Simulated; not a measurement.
# How long does CCSD(T) take for C2H9BO2Si?

C2H9BO2Si (SMILES CCB(O)O[SiH3]) has 15 atoms, and is taken here as neutral and with spin multiplicity 1. A run at the CCSD(T)/def2-TZVPP level (323 basis functions) finished in 73 s, on one NVIDIA H100 GPU and 2 threads of an AMD EPYC 7R13 (Zen 3). Every run below took under five minutes.

Neighbour distances include: Si–O 1.64 Å, B–O 1.36 to 1.37 Å, C–C 1.53 Å, B–C 1.57 Å. Single points, run with an electronic-structure code. Hardware for each run: one NVIDIA H100 GPU and 2 threads of an AMD EPYC 7R13 (Zen 3).

| Method | Basis | Energy (hartree) | Correlation energy (hartree) | HOMO–LUMO gap (eV) | Dipole (D) | Wall time | Notes |
| --- | --- | --- | --- | --- | --- | --- | --- |
| PBE-D4 | def2-TZVPP (323 functions) | −546.22014 | – | 6.38 | 0.79 | 21 s | also forces |
| r²SCAN-D4 | def2-TZVPP (323 functions) | −546.52170 | – | 7.16 | 0.79 | 16 s | also forces |
| PBE0-D4 | def2-TZVPP (323 functions) | −546.27487 | – | 8.67 | – | 18 s |  |
| ωB97M-V | def2-TZVPP (323 functions) | −546.55889 | – | 12.56 | 0.84 | 23 s | also forces |
| ωB97X-V | def2-TZVPP (323 functions) | −546.56477 | – | 13.06 | – | 33 s |  |
| B2PLYP | def2-TZVPP (323 functions) | −546.36849 | – | – | – | 54 s | 10 frozen orbitals |
| MP2 | def2-QZVPP (625 functions) | −545.74890 | −1.12427 | – | – | 32 s | 10 frozen orbitals |
| CCSD(T) | def2-TZVPP (323 functions) | −545.74302 | −1.14009 | – | – | 73 s | 10 frozen orbitals |

No ratio to PBE-D4/def2-TZVPP is drawn for the higher levels, because of different settings or a GPU on a shared host. A busy host probably lengthened these runs.

The CCSD(T)/def2-TZVPP run was launched with `dft run in.yaml --threads 2 --pin off --events-out ev --progress --plain --max-ram 32768MiB --backend cuda --devices 0, --max-vram 18GiB`.

Times are wall-clock times, each measured once on a host shared with other jobs, which makes it rough. Other jobs may have used the GPU too. The program was a development build of December 2026, and later builds may differ in speed. Unless noted, its times include a search for a lower state from other starts. The results hold for the settings shown, and need not be converged.
